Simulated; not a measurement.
# CaAl15O24: results and run times by method

The system is a supercell of composition CaAl15O24. A run at the HSE06 level (40 atoms, 1×1×1 shifted k mesh) needed 2.7 min, on 8 threads of an Arm Neoverse V1, building on an earlier run. Every run below took under five minutes.

Cell: 40 atoms, edges of 5.181, 10.361 and 10.361 Å, angles of 55.3°, 8.76 Å³ per atom. Single points with forces, computed with an electronic-structure code. Settings: a 1×1×1 shifted k mesh; spin-polarised; total moment held. Each run used 8 threads of an Arm Neoverse V1.
- PBE (plane waves to 550 eV with PAW (an earlier set)): 10 s; gap 0.07 eV, largest force 0.050 eV/Å, net moment 1.00 μB
- r²SCAN (plane waves to 500 eV with PAW (an earlier set)): 14 s; gap 0.10 eV, largest force 0.271 eV/Å, net moment 1.00 μB
- HSE06 (plane waves to 420 eV with PAW (an earlier set); started from an earlier run; also populations, field gradients and analysis of states): 2.7 min; gap 0.63 eV, largest force 0.777 eV/Å, net moment 1.00 μB

No ratio to PBE is drawn for r²SCAN or HSE06, since the runs differ in settings. At one k point in this cell, the results of HSE06 may be off.

The HSE06 run was launched with `dft run input.yaml --threads 8 --pin off --max-ram 18841MiB --backend cpu --events-out ev --progress --plain --runs-dir out`.

Times are wall-clock times, each measured once on a shared host, where other jobs can slow it. The times of the program are those of a development build of December 2026. With spin, its times can include a search for a lower state. Gaps lie between the cell's highest filled and lowest empty level on the k mesh. The 1×1×1 mesh is coarse, and a denser one would cost more. The results hold for the settings shown, and need not be converged.
